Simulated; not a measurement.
# The cost of calculations on C9H21NbO3S

C9H21NbO3S has 35 atoms, and is taken here with a charge of +1 and with spin multiplicity 2. A run at the PBE0-D4/def2-TZVP level (575 basis functions) finished in 12 s, on one NVIDIA H100 GPU and 2 threads of an AMD EPYC 7R13 (Zen 3). Every run below took under a minute.

Neighbour distances include: Nb–S 2.19 Å, Nb–O 1.89 Å, C–O 1.43 Å, C–C 1.53 Å. Single points, run with an electronic-structure code. Settings: def2-TZVP (575 functions); unrestricted; no search from other starts; density fitting; core potential. Each one ran with one NVIDIA H100 GPU and 2 threads of an AMD EPYC 7R13 (Zen 3).

| Method | Energy (hartree) | Wall time | Notes |
| --- | --- | --- | --- |
| PBE-D4 | −1035.77727 | 9.5 s | started from an earlier run |
| PBE0-D4 | −1035.79804 | 12 s |  |
| r²SCAN0-D4 | −1036.16537 | 21 s | started from an earlier run |

No ratio to PBE-D4 is drawn for PBE0-D4 or r²SCAN0-D4, because of different settings or a start from an earlier run. A busy host probably lengthened the run of r²SCAN0-D4.

The PBE0-D4 run was launched with `dft run in.yaml --threads 2 --pin off --events-out ev --progress --plain --max-ram 22528MiB --backend cuda --devices 0, --max-vram 18GiB`.

Each time is the wall time of a single run on a host shared with other jobs, which makes it rough. Other jobs may have used the GPU too. The program was a development build of December 2026, and later builds may differ in speed. Results belong to these settings; their convergence is not shown here.
